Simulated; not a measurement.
# Timings for CBO: r²SCAN, PBE0 and more

CBO (SMILES B1=[C]O1) has 3 atoms, and is taken here as neutral and with spin multiplicity 2. A geometry optimisation at the PBE0-D4/6-31G* level (45 basis functions) took 17 s, on 1 thread of an AMD EPYC (Zen 3). Every run below took under a minute.

Neighbour distances: C–O 1.30 Å, B–O 1.37 Å, B–C 1.51 Å. Single points, run with an electronic-structure code. Settings: unrestricted. Each one ran with 1 thread of an Arm Neoverse V1.

| Method | Basis | Energy (hartree) | Wall time | Notes |
| --- | --- | --- | --- | --- |
| r²SCAN-D4 | def2-SVP (42 functions) | −137.79140 | 1.2 s | no search from other starts |
| HF | STO-3G (15 functions) | −135.42108 | 0.16 s |  |

No cost ratio is given, since the runs differ in settings.

Neighbour distances at the start: C–O 1.30 Å, B–O 1.37 Å, B–C 1.51 Å. Geometry optimisation, computed with an electronic-structure code. Settings: 6-31G* (45 functions); unrestricted. PBE0-D4 took 17 s on 1 thread of an AMD EPYC (Zen 3). Result: energy −137.81678 hartree, dipole 1.34 D.

The PBE0-D4/6-31G* run was launched with `dft run input.yaml --threads 1 --pin off --max-ram 2048MiB --backend cpu --events-out ev --progress --plain --runs-dir out`.

Each time is the wall time of a single run on a host shared with other jobs, which makes it rough. The program was a development build of December 2026, and later builds may differ in speed. Unless noted, its times include a search for a lower state from other starts. Results belong to these settings; their convergence is not shown here.
